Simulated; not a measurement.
# Timings for CH2AlBrSi: HF and r²SCAN

CH2AlBrSi (SMILES [Br][Al]1[CH2][Si]1) has 6 atoms, and is taken here as neutral and with spin multiplicity 3, which need not be its ground state. A run at the r²SCAN-D4/def2-SVP level (92 basis functions) needed 3.9 s, on 2 threads of an Arm Neoverse V1. Every run below took under ten seconds.

Neighbour distances include: Al–Br 2.31 Å, Al–Si 2.36 Å, Si–C 1.98 Å, Al–C 2.05 Å. Single points, computed with an electronic-structure code. Settings: unrestricted. Hardware for each run: 2 threads of an Arm Neoverse V1.
- r²SCAN-D4 (def2-SVP, 92 functions; no search from other starts): 3.9 s; energy −3144.76652 hartree
- HF (STO-3G, 43 functions): 0.78 s; energy −3107.78080 hartree

No cost ratio is given, since the runs differ in settings.

The r²SCAN-D4/def2-SVP run was launched with `dft run input.yaml --threads 2 --pin off --max-ram 4350MiB --events-out events.jsonl --progress --plain --runs-dir runs`.

Times are wall-clock times, each measured once on a host shared with other jobs, which makes it rough. The times of the program are those of a development build of December 2026. Unless noted, its times include a search for a lower state from other starts. The results hold for the settings shown, and need not be converged.
